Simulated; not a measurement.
How long does CCSD(T) take for GeS4?

GeS4 has 5 atoms, and is taken here as neutral and with spin multiplicity 1. A run at the CCSD(T)/def2-TZVPP level (216 basis functions) needed 98 s, on 4 threads of an Arm Neoverse V2, building on an earlier run.

Neighbour distances: Ge–S 2.27 Å, S–S 2.02 to 2.17 Å. Single points, computed with an electronic-structure code. Settings: no search from other starts. Hardware for each run: 4 threads of an Arm Neoverse V2.

Method     Basis                       Energy (hartree)  Correlation energy (hartree)  HOMO–LUMO gap (eV)  Wall time  Notes
PBE-D4     def2-TZVP (196 functions)   −3668.93820       –                             1.92                1.7 s      started from an earlier run
r²SCAN-D4  def2-TZVP (196 functions)   −3669.78717       –                             2.16                4.4 s      started from an earlier run
HF         6-31G (79 functions)        −3664.95591       –                             9.12                0.50 s
B3LYP-D4   6-31G (79 functions)        −3669.40741       –                             3.35                1.1 s
PBE0-D4    def2-TZVP (196 functions)   −3669.09411       –                             3.69                4.2 s      started from an earlier run
B2PLYP     def2-TZVP (196 functions)   −3669.02101       –                             –                   5.5 s      29 frozen orbitals; started from an earlier run
MP2        def2-TZVP (196 functions)   −3666.48861       −0.90400                      –                   2.9 s      29 frozen orbitals; started from an earlier run
RPA@PBE    def2-TZVP (196 functions)   −3666.95369       −1.46476                      –                   3.8 s      29 frozen orbitals; started from an earlier run
CCSD(T)    def2-TZVPP (216 functions)  −3666.59742       −1.01253                      –                   98 s       29 frozen orbitals; started from an earlier run

No ratio to PBE-D4/def2-TZVP is drawn for the higher levels, because of different settings or a start from an earlier run.

The CCSD(T)/def2-TZVPP run was launched with:
    dft run in.yaml --threads 4 --pin off --events-out ev --progress --plain --max-ram 4787MiB

Times are wall-clock times, each measured once on a shared host, where other jobs can slow it. The times of the program are those of a development build of December 2026. The results hold for the settings shown, and need not be converged.
